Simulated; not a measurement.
# How long does r²SCAN take for C4H11GaO?

C4H11GaO has 17 atoms, and is taken here as neutral and with spin multiplicity 1. A run at the r²SCAN-D4/def2-SVP level (157 basis functions) took 6.3 s, on 2 threads of an Intel Xeon at 2.5 GHz (Skylake/Cascade Lake). Every run below took under ten seconds.

Neighbour distances include: Ga–O 2.12 Å, Ga–C 2.03 Å, C–O 1.41 to 1.47 Å, C–C 1.52 Å. Single points, computed with an electronic-structure code. Hardware for each run: 2 threads of an Intel Xeon at 2.5 GHz (Skylake/Cascade Lake).
- r²SCAN-D4 (def2-SVP, 157 functions; no search from other starts): 6.3 s; energy −2158.51688 hartree, HOMO–LUMO gap 5.38 eV
- HF (STO-3G, 54 functions): 1.5 s; energy −2130.74065 hartree

No ratio is drawn from the two times, since the runs differ in settings.

The r²SCAN-D4/def2-SVP run was launched with `dft run input.yaml --threads 2 --pin off --max-ram 5220MiB --events-out events.jsonl --progress --plain --runs-dir runs`.

Each time is the wall time of a single run on a shared host, where other jobs can slow it. The program was a development build of December 2026, and later builds may differ in speed. Unless noted, its times include a search for a lower state from other starts. The results hold for the settings shown, and need not be converged.
